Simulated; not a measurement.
# Timings for BeTeS4: PBE and r²SCAN

The system is a periodic cell of composition BeTeS4. A run at the r²SCAN level (6 atoms, 10×8×6 k mesh) needed 1.9 min, on 1 thread of an AMD EPYC 7R43 (Zen 3). Every run below took under five minutes.

Starting cell: 6 atoms, space group P-1, edges of 4.664, 4.699 and 8.004 Å, angles of 101.9°, 104.7° and 95.3°, 27.35 Å³ per atom. Relaxation of cell and atoms, computed with an electronic-structure code. Settings: plane waves to 420 eV with PAW; a 3×3×2 k mesh; no spin polarisation. PBE took 62 s on 1 thread of an AMD EPYC 7R43 (Zen 3). Result: relaxed volume 24.57 Å³/atom, gap 1.03 eV.

Another cell: 6 atoms, space group P-1, edges of 4.170, 4.952 and 7.578 Å, angles of 72.3°, 86.2° and 75.5°, 24.05 Å³ per atom. Single point with forces and stress, computed with an electronic-structure code. Settings: plane waves to 500 eV with PAW; a 10×8×6 k mesh; no spin polarisation. r²SCAN took 1.9 min on 1 thread of an AMD EPYC 7R43 (Zen 3). Result: gap 0.56 eV, pressure −0.9 GPa, largest force 0.214 eV/Å.

The r²SCAN run was launched with `dft run input.yaml --threads 1 --pin off --max-ram 2560MiB --backend cpu --events-out ev --progress --plain --runs-dir out`.

Each time is the wall time of a single run on a shared host, where other jobs can slow it. The times of the program are those of a development build of December 2026. Gaps are read on the k mesh, which can miss the band edges. Results belong to these settings; their convergence is not shown here.
